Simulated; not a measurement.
C3H8GaNO: results and run times by method

C3H8GaNO (SMILES CC#[N+][GaH2-][O]C) has 14 atoms, and is taken here as neutral and with spin multiplicity 3, which need not be its ground state. A run at the PBE0/def2-SVPD level (205 basis functions) finished in 40 s, on 4 threads of an Arm Neoverse V1. Every run below took under a minute.

Neighbour distances include: Ga–O 1.82 Å, Ga–N 2.19 Å, C–O 1.38 Å, C–N 1.15 Å. Single point, run with an electronic-structure code. Settings: def2-SVPD (205 functions); unrestricted. PBE0 took 40 s on 4 threads of an Arm Neoverse V1. Result: energy −2172.78301 hartree.

Another geometry was used too. Neighbour distances include: Ga–O 1.71 Å, Ga–N 2.11 Å, C–O 1.40 Å, C–N 1.15 Å. Single point, run with an electronic-structure code. Settings: def2-SVP (142 functions); unrestricted; no search from other starts. r²SCAN-D4 took 5.4 s on 4 threads of an Arm Neoverse V1. Result: energy −2173.16878 hartree.

The PBE0/def2-SVPD run was launched with:
    dft run input.yaml --threads 4 --pin off --max-ram 7830MiB --events-out events.jsonl --progress --plain --runs-dir runs

Each time is the wall time of a single run on a shared host, where other jobs can slow it. The program was a development build of December 2026, and later builds may differ in speed. Unless noted, its times include a search for a lower state from other starts. Results belong to these settings; their convergence is not shown here.
